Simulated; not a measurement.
# What BLYP and RPA@PBE cost for BaO2

BaO2 has 3 atoms, and is taken here with a charge of −1 and with spin multiplicity 2. A run at the RPA@PBE/def2-TZVPD level (120 basis functions) finished in 1.7 s, on 4 threads of an Arm Neoverse V2, building on an earlier run. Every run below took under ten seconds.

Neighbour distances: Ba–O 2.18 Å. Single points, run with an electronic-structure code. Settings: def2-TZVPD (120 functions); unrestricted; no search from other starts; core potential. Each one ran with 4 threads of an Arm Neoverse V2.

| Method | Energy (hartree) | Correlation energy (hartree) | Wall time | Notes |
| --- | --- | --- | --- | --- |
| BLYP-D4 | −175.98605 | – | 1.6 s | started from an earlier run |
| revPBE-D4 | −176.01774 | – | 1.4 s | started from an earlier run |
| r²SCAN-D4 | −175.93743 | – | 2.3 s | started from an earlier run |
| CAM-B3LYP-D4 | −175.90801 | – | 3.2 s | started from an earlier run |
| PBE0 | −175.82493 | – | 1.7 s | also forces |
| B2PLYP | −175.81537 | – | 4.0 s | 2 frozen orbitals; started from an earlier run |
| MP2 | −175.44632 | −0.57639 | 0.85 s | 2 frozen orbitals; started from an earlier run |
| RPA@PBE | −175.83934 | −1.08273 | 1.7 s | 2 frozen orbitals; started from an earlier run |

No ratio to BLYP-D4 is drawn for the higher levels, because of different settings or a start from an earlier run. The highest filled level lies above zero in at least one run, where the extra charge is then held only by the finite basis. ⟨S²⟩ of the unrestricted determinant reaches 1.77, against 0.75 for a pure spin state.

The RPA@PBE run was launched with `dft run in.yaml --threads 4 --pin off --events-out ev --progress --plain --max-ram 3916MiB`.

Each time is the wall time of a single run on a host shared with other jobs, which makes it rough. The program was a development build of December 2026, and later builds may differ in speed. The results hold for the settings shown, and need not be converged.
